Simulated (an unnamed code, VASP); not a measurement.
# The cost of calculations on Ga12Si4C4N12

The system is an interface cell of composition Ga12Si4C4N12. A run at the HSE06 level (32 atoms, 3×4×1 k mesh) needed 2.8 min in the unnamed code, on 7 threads of an Arm Neoverse V2.

Cell: 32 atoms, edges of 5.223, 3.183 and 21.741 Å, angles of 90°. Single points with forces, populations and analysis of states, run with the unnamed code. Settings: a 3×4×1 k mesh; no spin polarisation. Each one ran with 7 threads of an Arm Neoverse V2.
- r²SCAN (plane waves to 500 eV with PAW): 18 s; gap 2.14 eV, largest force 0.110 eV/Å
- HSE06 (plane waves to 420 eV with PAW): 2.8 min; gap 2.86 eV, largest force 0.143 eV/Å

No cost ratio is given, since the runs differ in settings.

The cell is the same as above. Single points with forces and stress, computed with VASP 6.6.1. Settings: no spin polarisation.
- PBEsol (plane waves to 520 eV with PAW (C, Ga_d, N, Si); 4×6×1 mesh): gap 1.75 eV, largest force 0.028 eV/Å
- r²SCAN (plane waves to 580 eV with PAW (C, Ga_d, N, Si); 3×4×1 mesh): gap 2.14 eV, largest force 0.164 eV/Å

Each step of the r²SCAN (VASP) run was launched with `mpirun -np 1 vasp_std > vasp.out`.

Each time is the wall time of a single run on a host shared with other jobs, which makes it rough. The times of the unnamed code are those of a development build of December 2026. Gaps lie between the cell's highest filled and lowest empty level on the k mesh. Results belong to these settings; their convergence is not shown here.
